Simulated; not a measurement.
# What wPBEh and r²SCAN0 cost for C9H21B

C9H21B has 31 atoms, and is taken here with a charge of +1 and with spin multiplicity 2. A run at the r²SCAN0/def2-SVP level (245 basis functions) took 22 s, on 4 threads of an AMD EPYC 7R13 (Zen 3).

Neighbour distances: C–C 1.53 Å, B–C 1.58 Å, C–H 1.09 to 1.10 Å. Single point with forces, computed with an electronic-structure code. Settings: def2-TZVP (436 functions); unrestricted; density fitting. wPBEh took 41 s on one NVIDIA H100 GPU and 4 threads of an AMD EPYC 7R13 (Zen 3). Result: energy −379.80941 hartree.

Another geometry was used too. Neighbour distances: C–C 1.32 to 1.73 Å, B–C 1.46 to 1.53 Å, C–H 0.74 to 1.32 Å. No bond of normal length joins its 6 pieces, which come within 1.37 Å. The geometry need not be a minimum. Single point, run with an electronic-structure code. Settings: def2-SVP (245 functions); unrestricted; scalar-relativistic. r²SCAN0 took 22 s on 4 threads of an AMD EPYC 7R13 (Zen 3). Result: energy −378.82461 hartree.

The r²SCAN0/def2-SVP run was launched with `dft run in.yaml --threads 4 --pin off --events-out ev --progress --plain --max-ram 66560MiB --backend cpu`.

Times are wall-clock times, each measured once on a host shared with other jobs, which makes it rough. Other jobs may have used the GPU too. The program was a development build of December 2026, and later builds may differ in speed. Unless noted, its times include a search for a lower state from other starts. The results hold for the settings shown, and need not be converged.
